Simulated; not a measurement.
# C32H20N4Ni at 5 levels of theory: results, times and hardware

C32H20N4Ni has 57 atoms, and is taken here with a charge of −1 and with spin multiplicity 2. A run at the B3LYP-D4/def2-SVP level (635 basis functions) needed 24 s, on one NVIDIA H100 GPU and 2 threads of an AMD EPYC 7R13 (Zen 3), building on an earlier run. Every run below took under a minute.

Neighbour distances: Ni–N 1.96 Å, C–N 1.38 Å, C–C 1.36 to 1.49 Å, C–H 1.09 Å. Single points, computed with an electronic-structure code. Settings: def2-SVP (635 functions); unrestricted; no search from other starts; density fitting; started from an earlier run. Each one ran with one NVIDIA H100 GPU and 2 threads of an AMD EPYC 7R13 (Zen 3).
- PBE-D4: 25 s; energy −2955.83036 hartree
- r²SCAN-D4: 36 s; energy −2956.94796 hartree
- B3LYP-D4: 24 s; energy −2957.91077 hartree
- r²SCANh-D4: 28 s; energy −2956.84704 hartree
- ωB97M-V: 53 s; energy −2957.10850 hartree

No ratio to PBE-D4 is drawn for the higher levels, because of a start from an earlier run. The highest filled level lies above zero in at least one run, where the extra charge is then held only by the finite basis. ⟨S²⟩ of the unrestricted determinant reaches 1.10, against 0.75 for a pure spin state. A busy host probably lengthened the runs of PBE-D4 and B3LYP-D4.

The B3LYP-D4 run was launched with `dft run in.yaml --threads 2 --pin off --events-out ev --progress --plain --max-ram 32768MiB --backend cuda --devices 0, --max-vram 18GiB`.

Times are wall-clock times, each measured once on a host shared with other jobs, which makes it rough. Other jobs may have used the GPU too. The times of the program are those of a development build of December 2026. Results belong to these settings; their convergence is not shown here.
